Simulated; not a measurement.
# How long does CCSD(T) take for CH3AlF2Ga?

CH3AlF2Ga has 8 atoms, and is taken here with a charge of +1 and with spin multiplicity 1. A run at the CCSD(T)/def2-SVP level (107 basis functions) took 9.3 s, on 2 threads of an Intel Xeon Platinum 8259CL (Cascade Lake). Every run below took under a minute.

Neighbour distances include: Ga–Al 2.80 Å, Ga–F 2.10 Å, Ga–C 1.94 Å, Al–F 1.63 to 1.76 Å. Single points, run with an electronic-structure code. Each run used 2 threads of an Intel Xeon Platinum 8259CL (Cascade Lake).
- PBE0 (def2-TZVPD, 241 functions; also forces): 11 s; energy −2406.27585 hartree, HOMO–LUMO gap 7.11 eV
- MP2 (def2-TZVPP, 225 functions; 17 frozen orbitals): 6.3 s; energy −2404.63683 hartree, correlation energy −0.95079 hartree
- CCSD(T) (def2-SVP, 107 functions; 17 frozen orbitals): 9.3 s; energy −2403.85122 hartree, correlation energy −0.79849 hartree

No ratio to PBE0/def2-TZVPD is drawn for MP2/def2-TZVPP or CCSD(T)/def2-SVP, since the runs differ in settings.

The CCSD(T)/def2-SVP run was launched with `dft run input.yaml --threads 2 --pin off --max-ram 4350MiB --events-out events.jsonl --progress --plain --runs-dir runs`.

Each time is the wall time of a single run on a host shared with other jobs, which makes it rough. The times of the program are those of a development build of December 2026. Unless noted, its times include a search for a lower state from other starts. The results hold for the settings shown, and need not be converged.
